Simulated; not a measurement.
# The cost of calculations on C4H6O2Se

C4H6O2Se (SMILES C[Se]C1CC(=O)O1) has 13 atoms, and is taken here as neutral and with spin multiplicity 1. A run at the CCSD(T)/def2-SVP level (146 basis functions) finished in 33 s, on 4 threads of an Arm Neoverse V2. Every run below took under a minute.

Neighbour distances: C–Se 1.93 to 1.94 Å, C–O 1.18 to 1.45 Å, C–C 1.52 to 1.53 Å, C–H 1.10 Å. Single points, computed with an electronic-structure code. Each one ran with 4 threads of an Arm Neoverse V2.

| Method | Basis | Energy (hartree) | Correlation energy (hartree) | Wall time | Notes |
| --- | --- | --- | --- | --- | --- |
| MP2 | def2-TZVPP (318 functions) | −2706.02676 | −1.39292 | 7.2 s | 15 frozen orbitals |
| CCSD(T) | def2-SVP (146 functions) | −2705.19220 | −1.21627 | 33 s | 15 frozen orbitals |

No cost ratio is given, since the runs differ in settings.

Another geometry was used too. Neighbour distances: C–Se 1.95 to 1.97 Å, C–O 1.18 to 1.43 Å, C–C 1.52 to 1.53 Å, C–H 1.09 Å. Single point, computed with an electronic-structure code. Settings: def2-SVP (146 functions); no search from other starts. r²SCAN-D4 took 1.6 s on 4 threads of an Arm Neoverse V2. Result: energy −2707.32669 hartree.

The CCSD(T)/def2-SVP run was launched with `dft run input.yaml --threads 4 --pin off --max-ram 7830MiB --events-out events.jsonl --progress --plain --runs-dir runs`.

Each time is the wall time of a single run on a host shared with other jobs, which makes it rough. The times of the program are those of a development build of December 2026. Unless noted, its times include a search for a lower state from other starts. Results belong to these settings; their convergence is not shown here.
